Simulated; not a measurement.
# Timings for C3H9ClGe: r²SCAN, CCSD(T) and more

C3H9ClGe (SMILES ClCC[CH2][GeH3]) has 14 atoms, and is taken here as neutral and with spin multiplicity 1. A run at the CCSD(T)/def2-SVP level (137 basis functions) finished in 77 s, on 2 threads of an AMD EPYC (Zen 3).

Neighbour distances include: Ge–C 1.98 Å, C–Cl 1.81 Å, C–C 1.52 to 1.53 Å, Ge–H 1.54 to 1.55 Å. Single points, computed with an electronic-structure code. Each run used 2 threads of an AMD EPYC (Zen 3).

| Method | Basis | Energy (hartree) | Correlation energy (hartree) | Wall time | Notes |
| --- | --- | --- | --- | --- | --- |
| MP2 | def2-TZVPP (309 functions) | −2654.74339 | −0.98472 | 31 s | 17 frozen orbitals |
| CCSD(T) | def2-SVP (137 functions) | −2654.09767 | −0.89012 | 77 s | 17 frozen orbitals |

No cost ratio is given, since the runs differ in settings.

Another geometry was used too. Neighbour distances include: Ge–C 1.99 Å, C–Cl 1.78 Å, C–C 1.52 Å, Ge–H 1.49 to 1.51 Å. Single point, run with an electronic-structure code. Settings: def2-SVP (137 functions); no search from other starts. r²SCAN-D4 took 7.8 s on 2 threads of an AMD EPYC (Zen 3). Result: energy −2656.32200 hartree, HOMO–LUMO gap 7.33 eV.

The CCSD(T)/def2-SVP run was launched with `dft run input.yaml --threads 2 --pin off --max-ram 5220MiB --events-out events.jsonl --progress --plain --runs-dir runs`.

Times are wall-clock times, each measured once on a shared host, where other jobs can slow it. The times of the program are those of a development build of December 2026. Unless noted, its times include a search for a lower state from other starts. The results hold for the settings shown, and need not be converged.
